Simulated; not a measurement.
# The cost of calculations on CH3BLi

CH3BLi has 6 atoms, and is taken here as neutral and with spin multiplicity 2. A run at the CCSD(T)/def2-TZVPP level (123 basis functions) needed 8.0 s, on 2 threads of an Intel Xeon 6975P-C (Granite Rapids). Every run below took under ten seconds.

Neighbour distances include: B–C 1.44 Å, Li–C 1.99 Å, Li–B 2.06 Å, C–H 1.09 to 1.11 Å. Single points, computed with an electronic-structure code. Settings: def2-TZVPP (123 functions); unrestricted. Each one ran with 2 threads of an Intel Xeon 6975P-C (Granite Rapids).
- PBE-D4: 1.1 s; energy −72.10030 hartree
- r²SCAN-D4: 1.6 s; energy −72.17829 hartree
- B3LYP-D4: 1.1 s; energy −72.24286 hartree
- PBE0-D4: 1.1 s; energy −72.11681 hartree
- ωB97M-V: 3.0 s; energy −72.17094 hartree
- CCSD(T) (2 frozen orbitals): 8.0 s; energy −72.04329 hartree, correlation energy −0.34787 hartree

No ratio to PBE-D4 is drawn for the higher levels, because of different settings or searches for a lower state.

The CCSD(T) run was launched with `dft run in.yaml --threads 2 --pin off --events-out ev --progress --plain --max-ram 4352MiB`.

Times are wall-clock times, each measured once on a shared host, where other jobs can slow it. The times of the program are those of a development build of December 2026. Unless noted, its times include a search for a lower state from other starts. The results hold for the settings shown, and need not be converged.
